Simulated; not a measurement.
# Cd2H2O3: results and run times by method

Cd2H2O3 has 7 atoms, and is taken here with a charge of +1 and with spin multiplicity 2. A run at the CCSD(T)/def2-SVP level (114 basis functions) needed 3.3 min, on 4 threads of an Arm Neoverse V1, building on an earlier run.

Neighbour distances: Cd–Cd 3.35 Å, Cd–O 1.96 Å, O–H 0.97 Å. Single points, computed with an electronic-structure code. Settings: unrestricted; core potential. Hardware for each run: 4 threads of an Arm Neoverse V1.

| Method | Basis | Energy (hartree) | Correlation energy (hartree) | Wall time | Notes |
| --- | --- | --- | --- | --- | --- |
| PBE-D4 | def2-TZVP (185 functions) | −561.97695 | – | 3.6 s | no search from other starts; started from an earlier run |
| r²SCAN-D4 | def2-TZVP (185 functions) | −562.19635 | – | 10 s | no search from other starts; started from an earlier run |
| PBE0-D4 | def2-TZVP (185 functions) | −561.91316 | – | 13 s | no search from other starts; started from an earlier run |
| B2GP-PLYP | def2-mTZVPP (148 functions) | −561.36342 | – | 34 s | 3 frozen orbitals |
| CCSD(T) | def2-SVP (114 functions) | −560.19650 | −1.28026 | 3.3 min | 3 frozen orbitals; no search from other starts; started from an earlier run |

No ratio to PBE-D4/def2-TZVP is drawn for the higher levels, because of different settings or a start from an earlier run.

The CCSD(T)/def2-SVP run was launched with `dft run in.yaml --threads 4 --pin off --events-out ev --progress --plain --max-ram 3916MiB`.

Each time is the wall time of a single run on a host shared with other jobs, which makes it rough. The program was a development build of December 2026, and later builds may differ in speed. Unless noted, its times include a search for a lower state from other starts. The results hold for the settings shown, and need not be converged.
